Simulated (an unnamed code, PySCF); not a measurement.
# The cost of calculations on Si6Cl6

Si6Cl6 has 12 atoms, and is taken here as neutral and with spin multiplicity 1. A run at the RPA@PBE/def2-SVP level (216 basis functions) took 9.5 s in the unnamed code, on 4 threads of an Arm Neoverse V2, building on an earlier run.

Neighbour distances: Si–Cl 2.07 Å, Si–Si 2.37 to 2.40 Å. Single points, run with the unnamed code. Settings: no search from other starts. Each one ran with 4 threads of an Arm Neoverse V2.

| Method | Basis | Energy (hartree) | Correlation energy (hartree) | HOMO–LUMO gap (eV) | Wall time | Notes |
| --- | --- | --- | --- | --- | --- | --- |
| PBE-D4 | def2-SVP (216 functions) | −4495.06226 | – | 1.68 | 5.5 s | started from an earlier run |
| r²SCAN-D4 | def2-TZVP (444 functions) | −4498.27365 | – | 1.84 | 28 s | started from an earlier run |
| HF | 6-31G (156 functions) | −4490.23286 | – | 8.65 | 3.4 s |  |
| B3LYP-D4 | 6-31G (156 functions) | −4498.14342 | – | 3.58 | 6.0 s |  |
| PBE0-D4 | def2-SVP (216 functions) | −4495.43403 | – | 3.26 | 9.5 s | started from an earlier run |
| MP2 | def2-SVP (216 functions) | −4490.70180 | −1.32340 | – | 10 s | 60 frozen orbitals; started from an earlier run |
| RPA@PBE | def2-SVP (216 functions) | −4491.41328 | −2.16165 | – | 9.5 s | 60 frozen orbitals; started from an earlier run |

On like hardware and at like settings, B3LYP-D4/6-31G took about 1.8 times as long as HF/6-31G. No ratio to HF/6-31G is drawn for PBE0-D4/def2-SVP, MP2/def2-SVP or RPA@PBE/def2-SVP, since the runs differ in settings.

Another geometry was used too. Neighbour distances: Si–Cl 2.06 to 2.07 Å, Si–Si 2.37 to 2.40 Å. NMR calculations, computed with PySCF 2.14.0 (with in-house routines). Settings: pcSseg-1 (288 functions); density fitting. Each one ran with 2 threads of an Intel Xeon Platinum 8259CL (Cascade Lake).

| Method | HOMO–LUMO gap (eV) | Notes |
| --- | --- | --- |
| KT2 | 1.79 |  |
| PBE0 | 3.41 | also field gradients, a triplet excitation and fields on a grid |

The RPA@PBE/def2-SVP run was launched with `dft run in.yaml --threads 4 --pin off --events-out ev --progress --plain --max-ram 6963MiB`.

Times are wall-clock times, each measured once on a shared host, where other jobs can slow it. The unnamed code was a development build of December 2026, and later builds may differ in speed. Results belong to these settings; their convergence is not shown here.
